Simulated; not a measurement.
# Timings for LiNH: PBE, CCSD(T) and more

LiNH (SMILES [Li][NH-]) has 3 atoms, and is taken here with a charge of −1 and with spin multiplicity 1. A run at the CCSD(T)/def2-TZVPPD level (76 basis functions) needed 7.0 s, on 2 threads of an Arm Neoverse V1. Every run below took under ten seconds.

Neighbour distances: Li–N 1.59 Å, N–H 1.02 Å. The geometry need not be a minimum. Single points with forces, computed with an electronic-structure code. Settings: def2-TZVPPD (76 functions). Each one ran with 2 threads of an Arm Neoverse V1.

| Method | Energy (hartree) | Correlation energy (hartree) | HOMO–LUMO gap (eV) | Wall time | Notes |
| --- | --- | --- | --- | --- | --- |
| PBE-D4 | −62.74086 | – | – | 2.7 s |  |
| r²SCAN-D4 | −62.78216 | – | – | 4.0 s |  |
| PBE0-D4 | −62.72914 | – | 1.40 | 1.4 s |  |
| ωB97M-V | −62.78425 | – | – | 4.9 s |  |
| CCSD(T) | −62.69894 | −0.32736 | – | 7.0 s | 1 frozen orbital |

With matching settings and hardware, r²SCAN-D4 took about 1.5 times as long as PBE-D4, ωB97M-V about 1.8 times and CCSD(T) about 2.6 times. The highest filled level lies above zero in at least one run, where the extra charge is then held only by the finite basis.

The CCSD(T) run was launched with `dft run in.yaml --threads 2 --pin off --events-out ev --progress --plain --max-ram 3481MiB`.

Times are wall-clock times, each measured once on a shared host, where other jobs can slow it. The times of the program are those of a development build of December 2026. Unless noted, its times include a search for a lower state from other starts. Results belong to these settings; their convergence is not shown here.
